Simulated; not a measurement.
# How long does r²SCAN take for CoS?

The system is a crystal of composition CoS. A run at the r²SCAN level (2 atoms, 12×12×12 k mesh) took 13 s, on 2 threads of an Arm Neoverse V2. Every run below took under a minute.

Cell: 2 atoms, space group Fm-3m, edges of 3.302 Å, angles of 60°, 12.72 Å³ per atom. Single points with forces, stress and populations, computed with an electronic-structure code. Settings: a 12×12×12 k mesh; spin-polarised. Hardware for each run: 2 threads of an Arm Neoverse V2.
- PBE (plane waves to 420 eV with PAW): 3.3 s; no gap, pressure 0.0 GPa, net moment 0.26 μB
- r²SCAN (plane waves to 500 eV with PAW; also fields on a grid): 13 s; no gap, pressure 7.6 GPa, net moment 0.99 μB

No ratio is drawn from the two times, since the runs differ in settings.

The r²SCAN run was launched with `dft run input.yaml --threads 2 --pin off --max-ram 2662MiB --backend cpu --events-out ev --progress --plain --runs-dir out`.

Each time is the wall time of a single run on a shared host, where other jobs can slow it. The program was a development build of December 2026, and later builds may differ in speed. With spin, its times can include a search for a lower state. The results hold for the settings shown, and need not be converged.
